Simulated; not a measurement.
# What PBE and CCSD(T) cost for C2H6ISb

C2H6ISb has 10 atoms, and is taken here as neutral and with spin multiplicity 1. A run at the CCSD(T)/def2-SVP level (110 basis functions) took 23 s, on 2 threads of an Arm Neoverse V2, building on an earlier run. Every run below took under a minute.

Neighbour distances: Sb–I 2.79 Å, C–Sb 2.19 Å, C–H 1.10 Å. Single points, run with an electronic-structure code. Settings: no search from other starts; core potential; started from an earlier run. Hardware for each run: 2 threads of an Arm Neoverse V2.

| Method | Basis | Energy (hartree) | Correlation energy (hartree) | HOMO–LUMO gap (eV) | Wall time | Notes |
| --- | --- | --- | --- | --- | --- | --- |
| PBE-D4 | def2-TZVP (198 functions) | −617.73819 | – | 3.30 | 3.2 s |  |
| r²SCAN-D4 | def2-TZVP (198 functions) | −618.02289 | – | 3.68 | 7.0 s |  |
| HF | def2-TZVP (198 functions) | −615.22194 | – | 10.18 | 4.7 s |  |
| B3LYP-D4 | def2-TZVP (198 functions) | −618.06126 | – | 4.63 | 4.8 s |  |
| CAM-B3LYP-D4 | def2-TZVP (198 functions) | −617.80864 | – | 7.15 | 5.5 s |  |
| PBE0-D4 | def2-TZVP (198 functions) | −617.78819 | – | 5.04 | 5.5 s |  |
| B2PLYP | def2-TZVP (198 functions) | −617.39980 | – | – | 10 s | 10 frozen orbitals |
| MP2 | def2-TZVP (198 functions) | −616.41202 | −1.19007 | – | 5.5 s | 10 frozen orbitals |
| RPA@PBE | def2-TZVP (198 functions) | −616.85480 | −1.68016 | – | 11 s | 10 frozen orbitals |
| CCSD(T) | def2-SVP (110 functions) | −615.70877 | −0.59540 | – | 23 s | 10 frozen orbitals |

No ratio to PBE-D4/def2-TZVP is drawn for the higher levels, because of different settings or a start from an earlier run.

The CCSD(T)/def2-SVP run was launched with `dft run in.yaml --threads 2 --pin off --events-out ev --progress --plain --max-ram 4352MiB`.

Times are wall-clock times, each measured once on a shared host, where other jobs can slow it. The program was a development build of December 2026, and later builds may differ in speed. The results hold for the settings shown, and need not be converged.
